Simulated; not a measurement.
# The cost of calculations on B8H13

B8H13 has 21 atoms, and is taken here with a charge of −1 and with spin multiplicity 1. A run at the RPA@PBE/def2-SVPD level (264 basis functions) took 16 s, on 4 threads of an Arm Neoverse V1, building on an earlier run. Every run below took under a minute.

Neighbour distances: B–B 1.64 to 1.98 Å, B–H 1.20 to 1.43 Å. Single points, computed with an electronic-structure code. Settings: no search from other starts. Hardware for each run: 4 threads of an Arm Neoverse V1.

| Method | Basis | Energy (hartree) | Correlation energy (hartree) | HOMO–LUMO gap (eV) | Wall time | Notes |
| --- | --- | --- | --- | --- | --- | --- |
| PBE-D4 | def2-TZVPD (413 functions) | −206.37664 | – | 3.08 | 12 s | started from an earlier run; also forces |
| r²SCAN-D4 | def2-TZVPD (413 functions) | −206.57764 | – | 3.41 | 17 s | started from an earlier run |
| HF | STO-3G (53 functions) | −202.30130 | – | 12.00 | 0.30 s |  |
| PBE0-D4 | def2-TZVPD (413 functions) | −206.43687 | – | 4.75 | 16 s | started from an earlier run |
| MP2 | def2-SVPD (264 functions) | −205.66704 | −0.87484 | – | 9.0 s | 8 frozen orbitals; started from an earlier run |
| RPA@PBE | def2-SVPD (264 functions) | −206.26272 | −1.53277 | – | 16 s | 8 frozen orbitals; started from an earlier run |

No ratio to PBE-D4/def2-TZVPD is drawn for the higher levels, since the runs differ in settings.

The RPA@PBE/def2-SVPD run was launched with `dft run in.yaml --threads 4 --pin off --events-out ev --progress --plain --max-ram 4787MiB`.

Times are wall-clock times, each measured once on a shared host, where other jobs can slow it. The times of the program are those of a development build of December 2026. The results hold for the settings shown, and need not be converged.
